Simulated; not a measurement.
# How long does r²SCAN take for GaAlSi2H3Cl?

GaAlSi2H3Cl has 8 atoms, and is taken here as neutral and with spin multiplicity 1. A run at the r²SCAN-D4/def2-SVP level (119 basis functions) finished in 4.5 s, on 2 threads of an Intel Xeon Platinum 8259CL (Cascade Lake). Every run below took under ten seconds.

Neighbour distances include: Ga–Cl 2.42 Å, Ga–Si 2.53 to 2.85 Å, Al–Cl 2.14 Å, Si–Si 2.26 Å. Single points, run with an electronic-structure code. Each one ran with 2 threads of an Intel Xeon Platinum 8259CL (Cascade Lake).
- r²SCAN-D4 (def2-SVP, 119 functions; no search from other starts): 4.5 s; energy −3207.50088 hartree, HOMO–LUMO gap 1.72 eV
- HF (STO-3G, 57 functions): 2.3 s; energy −3167.34324 hartree

No ratio is drawn from the two times, since the runs differ in settings.

The r²SCAN-D4/def2-SVP run was launched with `dft run input.yaml --threads 2 --pin off --max-ram 4350MiB --events-out events.jsonl --progress --plain --runs-dir runs`.

Each time is the wall time of a single run on a host shared with other jobs, which makes it rough. The times of the program are those of a development build of December 2026. Unless noted, its times include a search for a lower state from other starts. The results hold for the settings shown, and need not be converged.
